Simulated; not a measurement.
# What PBEsol and r²SCAN cost for RbPt5

The system is a crystal of composition RbPt5. A relaxation of cell and atoms at the r²SCAN level (6 atoms, 6×6×8 k mesh) finished in 4.0 min, on 1 thread of an Arm Neoverse N1. Every run below took under five minutes.

Starting cell: 6 atoms, space group P6/mmm, edges of 5.588, 5.588 and 4.253 Å, angles of 90°, 90° and 120°, 19.17 Å³ per atom. Relaxation of cell and atoms, computed with an electronic-structure code. Settings: plane waves to 500 eV with PAW; a 6×6×8 k mesh; no spin polarisation. r²SCAN took 4.0 min on 1 thread of an Arm Neoverse N1. Result: relaxed volume 19.10 Å³/atom, no gap.

Starting cell: 6 atoms, space group P6/mmm, edges of 5.754, 5.754 and 4.449 Å, angles of 90°, 90° and 120°, 21.26 Å³ per atom. Relaxation of cell and atoms, computed with an electronic-structure code. Settings: plane waves to 420 eV with PAW; a 6×6×4 k mesh; no spin polarisation. PBEsol took 38 s on 1 thread of an Arm Neoverse V1. Result: relaxed volume 18.72 Å³/atom, no gap.

The r²SCAN run was launched with `dft run input.yaml --threads 1 --pin off --max-ram 2560MiB --backend cpu --events-out ev --progress --plain --runs-dir out`.

Times are wall-clock times, each measured once on a shared host, where other jobs can slow it. The program was a development build of December 2026, and later builds may differ in speed. Results belong to these settings; their convergence is not shown here.
